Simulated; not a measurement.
# HfN2H6O2 at 2 levels of theory: results, times and hardware

HfN2H6O2 has 11 atoms, and is taken here as neutral and with spin multiplicity 1. A geometry optimisation at the PBE0-D4/def2-TZVP level (200 basis functions) needed 67 s, on 4 threads of an Intel Xeon 6975P-C (Granite Rapids). Every run below took under five minutes.

Neighbour distances at the start include: Hf–O 1.88 to 1.89 Å, Hf–N 2.01 to 2.02 Å, Hf–H 2.37 to 2.42 Å, O–H 0.96 Å. Geometry optimisation, run with an electronic-structure code. Settings: def2-TZVP (200 functions); core potential. PBE0-D4 took 67 s on 4 threads of an Intel Xeon 6975P-C (Granite Rapids). Result: energy −311.61803 hartree, dipole 0.18 D.

Another geometry was used too. Neighbour distances include: Hf–O 1.88 to 1.89 Å, Hf–N 2.01 to 2.02 Å, Hf–H 2.38 to 2.42 Å, O–H 0.96 Å. Single point, run with an electronic-structure code. Settings: def2-SVP (118 functions); no search from other starts; core potential. r²SCAN-D4 took 1.7 s on 2 threads of an Intel Xeon Platinum 8488C (Sapphire Rapids). Result: energy −311.44272 hartree, HOMO–LUMO gap 5.66 eV.

The PBE0-D4/def2-TZVP run was launched with `dft run in.yaml --threads 4 --pin off --events-out ev --progress --plain --max-ram 10444MiB`.

Times are wall-clock times, each measured once on a host shared with other jobs, which makes it rough. The times of the program are those of a development build of December 2026. Unless noted, its times include a search for a lower state from other starts. The results hold for the settings shown, and need not be converged.
